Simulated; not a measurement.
# How long does r²SCAN take for AlN2HSeF?

AlN2HSeF has 6 atoms, and is taken here as neutral and with spin multiplicity 2. A run at the r²SCAN-D4/def2-SVP level (97 basis functions) took 6.3 s, on 2 threads of an Arm Neoverse V1.

Neighbour distances include: Al–Se 2.32 Å, Al–F 1.65 Å, Al–N 2.05 to 2.20 Å, N–N 1.12 Å. Single points, run with an electronic-structure code. Settings: unrestricted. Hardware for each run: 2 threads of an Arm Neoverse V1.
- r²SCAN-D4 (def2-SVP, 97 functions; no search from other starts): 6.3 s; energy −2853.32964 hartree
- HF (STO-3G, 43 functions): 1.5 s; energy −2818.71764 hartree

No ratio is drawn from the two times, since the runs differ in settings.

The r²SCAN-D4/def2-SVP run was launched with `dft run input.yaml --threads 2 --pin off --max-ram 4350MiB --events-out events.jsonl --progress --plain --runs-dir runs`.

Times are wall-clock times, each measured once on a shared host, where other jobs can slow it. The times of the program are those of a development build of December 2026. Unless noted, its times include a search for a lower state from other starts. Results belong to these settings; their convergence is not shown here.
